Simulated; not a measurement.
C5H6: results and run times by method

C5H6 has 11 atoms, and is taken here with a charge of +1 and with spin multiplicity 2. A run at the ωB97X-V/def2-mTZVP level (113 basis functions) needed 27 s, on 4 threads of an Arm Neoverse V2. Every run below took under a minute.

Neighbour distances: C–C 1.20 to 1.51 Å, C–H 1.06 to 1.08 Å. Single point with forces, run with an electronic-structure code. Settings: def2-mTZVP (113 functions); unrestricted. ωB97X-V took 27 s on 4 threads of an Arm Neoverse V2. Result: energy −193.68682 hartree.

Neighbour distances: C–C 1.20 to 1.51 Å, C–H 1.06 to 1.08 Å. Single point, run with an electronic-structure code. Settings: def2-TZVP (191 functions); unrestricted; no search from other starts. BLYP took 6.9 s on 1 thread of an Arm Neoverse V1. Result: energy −193.68461 hartree.

The ωB97X-V/def2-mTZVP run was launched with:
    dft run in.yaml --threads 4 --pin off --events-out ev --progress --plain --max-ram 10444MiB

Each time is the wall time of a single run on a shared host, where other jobs can slow it. The times of the program are those of a development build of December 2026. Unless noted, its times include a search for a lower state from other starts. Results belong to these settings; their convergence is not shown here.
